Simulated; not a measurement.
# What r²SCAN and CCSD(T) cost for C4H6AlBr

C4H6AlBr (SMILES C#C[CH2][Al]([CH3])[Br]) has 12 atoms, and is taken here as neutral and with spin multiplicity 1. A run at the CCSD(T)/def2-SVP level (136 basis functions) needed 13 s, on 2 threads of an Intel Xeon 6975P-C (Granite Rapids). Every run below took under a minute.

Neighbour distances: Al–Br 2.28 Å, Al–C 1.94 to 1.98 Å, C–C 1.21 to 1.45 Å, C–H 1.07 to 1.11 Å. Single points, computed with an electronic-structure code. Each run used 2 threads of an Intel Xeon 6975P-C (Granite Rapids).
- MP2 (def2-TZVPP, 298 functions; 18 frozen orbitals): 7.5 s; energy −2970.38754 hartree, correlation energy −0.99653 hartree
- CCSD(T) (def2-SVP, 136 functions; 18 frozen orbitals): 13 s; energy −2969.71415 hartree, correlation energy −0.89534 hartree

No ratio is drawn from the two times, since the runs differ in settings.

Another geometry was used too. Neighbour distances: Al–Br 2.27 Å, Al–C 1.98 to 2.01 Å, C–C 1.20 to 1.45 Å, C–H 1.05 to 1.10 Å. Single point, run with an electronic-structure code. Settings: def2-SVP (136 functions); no search from other starts. r²SCAN-D4 took 1.5 s on 2 threads of an Intel Xeon 6975P-C (Granite Rapids). Result: energy −2971.99676 hartree, HOMO–LUMO gap 4.49 eV.

The CCSD(T)/def2-SVP run was launched with `dft run input.yaml --threads 2 --pin off --max-ram 5220MiB --events-out events.jsonl --progress --plain --runs-dir runs`.

Times are wall-clock times, each measured once on a host shared with other jobs, which makes it rough. The times of the program are those of a development build of December 2026. Unless noted, its times include a search for a lower state from other starts. Results belong to these settings; their convergence is not shown here.
